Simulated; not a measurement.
# B2H4O2: results and run times by method

B2H4O2 has 8 atoms, and is taken here as neutral and with spin multiplicity 1. A run at the r²SCAN-D4/def2-SVP level (76 basis functions) needed 3.9 s, on 1 thread of an AMD EPYC (Zen 3). Every run below took under ten seconds.

Neighbour distances: B–O 1.30 to 1.66 Å, B–B 2.01 Å, O–H 0.96 Å, B–H 1.17 to 1.18 Å. Single points, run with an electronic-structure code. Each run used 1 thread of an AMD EPYC (Zen 3).
- r²SCAN-D4 (def2-SVP, 76 functions; no search from other starts): 3.9 s; energy −202.37904 hartree
- HF (STO-3G, 24 functions): 0.78 s; energy −198.89180 hartree

No cost ratio is given, since the runs differ in settings.

The r²SCAN-D4/def2-SVP run was launched with `dft run input.yaml --threads 1 --pin off --max-ram 2610MiB --events-out events.jsonl --progress --plain --runs-dir runs`.

Times are wall-clock times, each measured once on a host shared with other jobs, which makes it rough. The program was a development build of December 2026, and later builds may differ in speed. Unless noted, its times include a search for a lower state from other starts. Results belong to these settings; their convergence is not shown here.
